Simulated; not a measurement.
# CH6SSeSi at 8 levels of theory: results, times and hardware

CH6SSeSi (SMILES S[SiH2]C[SeH]) has 10 atoms, and is taken here as neutral and with spin multiplicity 1. A run at the CCSD(T)/def2-TZVPP level (247 basis functions) took 2.8 min, on 4 threads of an Arm Neoverse V1. Every run below took under five minutes.

Neighbour distances include: C–Se 1.96 Å, Si–S 2.14 Å, Si–C 1.87 Å, Se–H 1.47 Å. Single points, run with an electronic-structure code. Each one ran with 4 threads of an Arm Neoverse V1.

| Method | Basis | Energy (hartree) | Correlation energy (hartree) | HOMO–LUMO gap (eV) | Dipole (D) | Wall time | Notes |
| --- | --- | --- | --- | --- | --- | --- | --- |
| PBE-D4 | def2-TZVPP (247 functions) | −3130.28362 | – | 4.48 | 1.35 | 2.8 s | also forces |
| r²SCAN-D4 | def2-TZVPP (247 functions) | −3130.93096 | – | 5.04 | 1.40 | 5.5 s | also forces |
| B3LYP-D4 | def2-TZVPP (247 functions) | −3131.11335 | – | 6.03 | 1.31 | 6.0 s | also forces |
| PBE0-D4 | def2-TZVPP (247 functions) | −3130.43163 | – | 6.52 | – | 4.0 s |  |
| ωB97X-V | def2-TZVPP (247 functions) | −3130.68267 | – | 10.89 | – | 9.5 s |  |
| B2PLYP | def2-TZVPP (247 functions) | −3130.35054 | – | – | – | 6.5 s | 20 frozen orbitals |
| MP2 | def2-QZVPP (466 functions) | −3128.90229 | −1.09535 | – | – | 24 s | 20 frozen orbitals |
| CCSD(T) | def2-TZVPP (247 functions) | −3128.57762 | −0.84039 | – | – | 2.8 min | 20 frozen orbitals |

On like hardware and at like settings, r²SCAN-D4/def2-TZVPP took about 2.0 times as long as PBE-D4/def2-TZVPP, and B3LYP-D4/def2-TZVPP about 2.1 times. No ratio to PBE-D4/def2-TZVPP is drawn for the other higher levels, since the runs differ in settings.

The CCSD(T)/def2-TZVPP run was launched with `dft run in.yaml --threads 4 --pin off --events-out ev --progress --plain --max-ram 10444MiB`.

Each time is the wall time of a single run on a host shared with other jobs, which makes it rough. The times of the program are those of a development build of December 2026. Unless noted, its times include a search for a lower state from other starts. Results belong to these settings; their convergence is not shown here.
